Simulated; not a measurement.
# CH7AlClNSi at 8 levels of theory: results, times and hardware

CH7AlClNSi (SMILES [CH3][AlH][NH][SiH2]Cl) has 12 atoms, and is taken here as neutral and with spin multiplicity 1. A run at the CCSD(T)/def2-TZVPP level (286 basis functions) finished in 4.2 min, on 4 threads of an Arm Neoverse V1. Every run below took under five minutes.

Neighbour distances include: Si–Cl 2.07 Å, Si–N 1.71 Å, Al–N 1.79 Å, Al–C 1.95 Å. Single points, computed with an electronic-structure code. Each one ran with 4 threads of an Arm Neoverse V1.

| Method | Basis | Energy (hartree) | Correlation energy (hartree) | HOMO–LUMO gap (eV) | Dipole (D) | Wall time | Notes |
| --- | --- | --- | --- | --- | --- | --- | --- |
| PBE-D4 | def2-TZVPP (286 functions) | −1088.78342 | – | 5.36 | 2.58 | 3.6 s | also forces |
| r²SCAN-D4 | def2-TZVPP (286 functions) | −1089.24838 | – | 6.02 | 2.62 | 7.5 s | also forces |
| PBE0-D4 | def2-TZVPP (286 functions) | −1088.88759 | – | 7.46 | – | 5.5 s |  |
| ωB97M-V | def2-TZVPP (286 functions) | −1089.27569 | – | 11.33 | 2.61 | 18 s | also forces |
| ωB97X-V | def2-TZVPP (286 functions) | −1089.20458 | – | 11.75 | – | 12 s |  |
| B2PLYP | def2-TZVPP (286 functions) | −1088.93653 | – | – | – | 8.0 s | 17 frozen orbitals |
| MP2 | def2-QZVPP (534 functions) | −1087.82281 | −0.84206 | – | – | 32 s | 17 frozen orbitals |
| CCSD(T) | def2-TZVPP (286 functions) | −1087.81905 | −0.87255 | – | – | 4.2 min | 17 frozen orbitals |

With matching settings and hardware, r²SCAN-D4/def2-TZVPP took about 2.1 times as long as PBE-D4/def2-TZVPP, and ωB97M-V/def2-TZVPP about 4.9 times. No ratio to PBE-D4/def2-TZVPP is drawn for the other higher levels, since the runs differ in settings.

The CCSD(T)/def2-TZVPP run was launched with `dft run in.yaml --threads 4 --pin off --events-out ev --progress --plain --max-ram 10444MiB`.

Times are wall-clock times, each measured once on a shared host, where other jobs can slow it. The times of the program are those of a development build of December 2026. Unless noted, its times include a search for a lower state from other starts. The results hold for the settings shown, and need not be converged.
